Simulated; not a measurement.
C3H3Na: results and run times by method

C3H3Na has 7 atoms, and is taken here as neutral and with spin multiplicity 3, which need not be its ground state. A run at the r²SCAN-D4/def2-SVP level (72 basis functions) finished in 2.4 s, on 1 thread of an Intel Xeon Platinum 8488C (Sapphire Rapids). Every run below took under ten seconds.

Neighbour distances: Na–C 2.98 Å, C–C 1.26 to 1.37 Å, C–H 1.06 to 1.08 Å. Single points, run with an electronic-structure code. Settings: unrestricted. Each run used 1 thread of an Intel Xeon Platinum 8488C (Sapphire Rapids).

Method     Basis                    Energy (hartree)  Wall time  Notes
r²SCAN-D4  def2-SVP (72 functions)  −278.01615        2.4 s      no search from other starts
HF         STO-3G (27 functions)    −273.52861        0.16 s

No ratio is drawn from the two times, since the runs differ in settings. ⟨S²⟩ of the unrestricted determinant reaches 2.22, against 2.00 for a pure spin state.

The r²SCAN-D4/def2-SVP run was launched with:
    dft run input.yaml --threads 1 --pin off --max-ram 2610MiB --events-out events.jsonl --progress --plain --runs-dir runs

Each time is the wall time of a single run on a shared host, where other jobs can slow it. The program was a development build of December 2026, and later builds may differ in speed. Unless noted, its times include a search for a lower state from other starts. The results hold for the settings shown, and need not be converged.
